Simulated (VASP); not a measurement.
Sr2YbReO6: results and run times by method

The system is a crystal of composition Sr2YbReO6. A run at the r²SCAN level (10 atoms, 5×5×5 k mesh) took 26 min in VASP, with 1 MPI rank on an AMD EPYC 7R13 (Zen 3).

Cell: 10 atoms, space group Fm-3m, edges of 5.765 Å, angles of 60°, 13.55 Å³ per atom. Single point with fields on a grid, computed with VASP 6.6.1. Settings: plane waves to 800 eV with PAW (O, Re, Sr_sv, Yb); a 5×5×5 k mesh; no spin polarisation. r²SCAN took 26 min with 1 MPI rank on an AMD EPYC 7R13 (Zen 3). Result: no gap, pressure 1.0 GPa.

The time of r²SCAN includes a first step with PBE, which took 9.8 min. A busy host probably lengthened the run of r²SCAN.

Another cell: 10 atoms, space group Fm-3m, edges of 5.740 Å, angles of 60°, 13.37 Å³ per atom. Single point, computed with VASP 6.6.1. Settings: plane waves to 600 eV with PAW (O, Re, Sr_sv, Yb); a 5×5×5 k mesh; no spin polarisation. PBE took 9.4 min with 1 MPI rank on an AMD EPYC 7R13 (Zen 3). Result: no gap, pressure 7.8 GPa.

A busy host probably lengthened the run of PBE.

Each step of the r²SCAN run was launched with:
    mpirun -np 1 vasp_std > vasp.out

Each time is the wall time of a single run on a host shared with other jobs, which makes it rough. Results belong to these settings; their convergence is not shown here.
